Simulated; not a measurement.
# What PBE and PBE0 cost for Ca2H2O3

Ca2H2O3 has 7 atoms, and is taken here with a charge of +1 and with spin multiplicity 2. A run at the PBE0-D4/def2-TZVP level (177 basis functions) finished in 12 s, on 4 threads of an Arm Neoverse V2, building on an earlier run. Every run below took under a minute.

Neighbour distances: Ca–Ca 4.10 Å, Ca–O 2.03 to 2.05 Å, O–H 0.96 Å. Single points, run with an electronic-structure code. Settings: def2-TZVP (177 functions); unrestricted; no search from other starts; started from an earlier run. Each one ran with 4 threads of an Arm Neoverse V2.
- PBE-D4: 7.5 s; energy −1581.40004 hartree
- r²SCAN-D4: 38 s; energy −1581.89016 hartree
- PBE0-D4: 12 s; energy −1581.45527 hartree

No ratio to PBE-D4 is drawn for r²SCAN-D4 or PBE0-D4, because of a start from an earlier run.

The PBE0-D4 run was launched with `dft run in.yaml --threads 4 --pin off --events-out ev --progress --plain --max-ram 3916MiB`.

Times are wall-clock times, each measured once on a host shared with other jobs, which makes it rough. The times of the program are those of a development build of December 2026. Results belong to these settings; their convergence is not shown here.
